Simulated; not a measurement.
# C3H4FN: results and run times by method

C3H4FN has 9 atoms, and is taken here with a charge of +1 and with spin multiplicity 2. A run at the ωB97/cc-pVDZ level (90 basis functions) took 4.7 s, on 2 threads of an Arm Neoverse V1.

Neighbour distances include: C–F 1.36 Å, C–N 1.25 Å, C–C 1.46 to 1.53 Å, N–H 1.02 Å. Single points, computed with an electronic-structure code. Settings: unrestricted. Hardware for each run: 2 threads of an Arm Neoverse V1.
- B97 (STO-3G, 29 functions; also forces): 13 s; energy −267.28171 hartree
- ωB97 (cc-pVDZ, 90 functions; no search from other starts): 4.7 s; energy −270.84758 hartree

No ratio is drawn from the two times, since the runs differ in settings.

The ωB97/cc-pVDZ run was launched with `dft run in.yaml --threads 2 --pin off --events-out ev --progress --plain --max-ram 4352MiB`.

Each time is the wall time of a single run on a shared host, where other jobs can slow it. The program was a development build of December 2026, and later builds may differ in speed. Unless noted, its times include a search for a lower state from other starts. Results belong to these settings; their convergence is not shown here.
